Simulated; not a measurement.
# How long does PBE0 take for PtBr2?

PtBr2 has 3 atoms, and is taken here with a charge of +1 and with spin multiplicity 2. A run at the PBE0-D4/def2-TZVP level (136 basis functions) finished in 9.5 s, on 4 threads of an Arm Neoverse V1, building on an earlier run. Every run below took under a minute.

Neighbour distances: Pt–Br 2.32 Å. Single points, computed with an electronic-structure code. Settings: def2-TZVP (136 functions); unrestricted; no search from other starts; core potential; started from an earlier run. Each run used 4 threads of an Arm Neoverse V1.

| Method | Energy (hartree) | Wall time |
| --- | --- | --- |
| PBE-D4 | −5266.63865 | 4.9 s |
| r²SCAN-D4 | −5267.37311 | 27 s |
| PBE0-D4 | −5266.73865 | 9.5 s |

No ratio to PBE-D4 is drawn for r²SCAN-D4 or PBE0-D4, because of a start from an earlier run.

The PBE0-D4 run was launched with `dft run in.yaml --threads 4 --pin off --events-out ev --progress --plain --max-ram 3916MiB`.

Each time is the wall time of a single run on a host shared with other jobs, which makes it rough. The times of the program are those of a development build of December 2026. Results belong to these settings; their convergence is not shown here.
